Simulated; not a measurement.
# What PBE and CCSD(T) cost for C2H6BO

C2H6BO (SMILES BO[CH+]C) has 10 atoms, and is taken here with a charge of +1 and with spin multiplicity 1. A run at the CCSD(T)/def2-TZVPP level (208 basis functions) finished in 83 s, on 2 threads of an Arm Neoverse V2. Every run below took under five minutes.

Neighbour distances include: C–O 1.24 Å, B–O 1.40 Å, C–C 1.45 Å, C–H 1.09 to 1.10 Å. Single points, computed with an electronic-structure code. Settings: def2-TZVPP (208 functions). Each run used 2 threads of an Arm Neoverse V2.

| Method | Energy (hartree) | Correlation energy (hartree) | HOMO–LUMO gap (eV) | Wall time | Notes |
| --- | --- | --- | --- | --- | --- |
| PBE-D4 | −179.43920 | – | – | 2.1 s |  |
| r²SCAN-D4 | −179.56591 | – | – | 4.5 s |  |
| B3LYP-D4 | −179.69221 | – | – | 2.8 s |  |
| PBE0-D4 | −179.45652 | – | 6.93 | 2.7 s |  |
| ωB97M-V | −179.58694 | – | – | 9.0 s |  |
| CCSD(T) | −179.29389 | −0.70201 | – | 83 s | 4 frozen orbitals |

With matching settings and hardware, r²SCAN-D4 took about 2.1 times as long as PBE-D4, ωB97M-V about 4.3 times and CCSD(T) about 39 times.

The CCSD(T) run was launched with `dft run in.yaml --threads 2 --pin off --events-out ev --progress --plain --max-ram 4352MiB`.

Each time is the wall time of a single run on a host shared with other jobs, which makes it rough. The program was a development build of December 2026, and later builds may differ in speed. Unless noted, its times include a search for a lower state from other starts. Results belong to these settings; their convergence is not shown here.
